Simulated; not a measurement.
# CHGaN at 12 levels of theory: results, times and hardware

CHGaN has 4 atoms, and is taken here as neutral and with spin multiplicity 4, which need not be its ground state. A run at the CCSDT(Q)/cc-pVDZ level (60 basis functions) took 2.0 min, on 1 thread of an AMD EPYC 7B13 (Zen 3).

Neighbour distances: Ga–N 1.78 Å, C–N 1.21 Å, C–H 1.09 Å. Single points, run with an electronic-structure code. Hardware for each run: 1 thread of an AMD EPYC 7B13 (Zen 3).

| Method | Basis | Energy (hartree) | Correlation energy (hartree) | Wall time | Notes |
| --- | --- | --- | --- | --- | --- |
| PBE | cc-pVDZ (60 functions) | −2017.71411 | – | 1.9 s | unrestricted |
| r²SCAN | cc-pVDZ (60 functions) | −2018.05780 | – | 4.5 s | unrestricted |
| HF | cc-pVDZ (60 functions) | −2015.98895 | – | 5.5 s | unrestricted |
| B3LYP | cc-pVDZ (60 functions) | −2018.15899 | – | 2.2 s | unrestricted |
| PBE0 | cc-pVDZ (60 functions) | −2017.75082 | – | 2.3 s | unrestricted |
| ωB97M-V | cc-pVDZ (60 functions) | −2017.96899 | – | 13 s | unrestricted |
| B2PLYP | cc-pVDZ (60 functions) | −2017.60340 | – | 6.0 s | 16 frozen orbitals; unrestricted |
| MP2 | cc-pVDZ (60 functions) | −2016.29703 | −0.30808 | 3.4 s | 11 frozen orbitals; unrestricted |
| RPA@PBE | cc-pVDZ (60 functions) | −2016.44911 | −0.51392 | 3.7 s | 16 frozen orbitals; unrestricted |
| MRCISD+Q(5,7) | STO-3G (29 functions) | −1992.83559 | – | 1.8 s | frozen core; restricted open-shell; no search from other starts |
| CCSD(T) | cc-pVDZ (60 functions) | −2016.32248 | −0.33353 | 17 s | 16 frozen orbitals; unrestricted |
| CCSDT(Q) | cc-pVDZ (60 functions) | −2016.32584 | −0.33688 | 2.0 min | 16 frozen orbitals; unrestricted |

No ratio to PBE/cc-pVDZ is drawn for the higher levels, because of different settings or searches for a lower state. ⟨S²⟩ of the unrestricted determinant reaches 3.94, against 3.75 for a pure spin state. CCSDT(Q)/cc-pVDZ lies 3.36 millihartree below CCSD(T)/cc-pVDZ. The T1 diagnostic reaches 0.053, so coupled cluster is less dependable here than usual.

The CCSDT(Q)/cc-pVDZ run was launched with `dft run in.yaml --threads 1 --pin off --events-out ev --progress --plain --max-ram 2393MiB`.

Each time is the wall time of a single run on a host shared with other jobs, which makes it rough. The program was a development build of December 2026, and later builds may differ in speed. Unless noted, its times include a search for a lower state from other starts. The results hold for the settings shown, and need not be converged.
